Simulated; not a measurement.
# ScCu3: results and run times by method

The system is a crystal of composition ScCu3. A run at the r²SCAN level (4 atoms, 5×5×5 k mesh) needed 5.4 s, on 1 thread of an Intel Xeon Platinum 8259CL (Cascade Lake).

Cell: 4 atoms, space group Pm-3m, edges of 3.765 Å, angles of 90°, 13.34 Å³ per atom. Single points with forces, stress and fields on a grid, computed with an electronic-structure code.

| Method | Basis | k mesh | Gap (eV) | Pressure (GPa) | Wall time | Hardware | Notes |
| --- | --- | --- | --- | --- | --- | --- | --- |
| PBE+SOC | fully relativistic PAW, 420 eV | 9×9×9 | none | 12.9 | 3.1 min | 2 threads, Arm Neoverse V1 | noncollinear spin; started from an earlier run; also bands on a path, DOS, Bader charges and populations |
| r²SCAN | PAW, 500 eV | 5×5×5 | none | 8.9 | 5.4 s | 1 thread, Intel Xeon Platinum 8259CL (Cascade Lake) | no spin polarisation |

No cost ratio is given, since the runs differ in hardware and settings.

The r²SCAN run was launched with `dft run input.yaml --threads 1 --pin off --max-ram 2560MiB --backend cpu --events-out ev --progress --plain --runs-dir out`.

Each time is the wall time of a single run on a host shared with other jobs, which makes it rough. The program was a development build of December 2026, and later builds may differ in speed. Some runs may not have reached the lowest state. The results hold for the settings shown, and need not be converged.
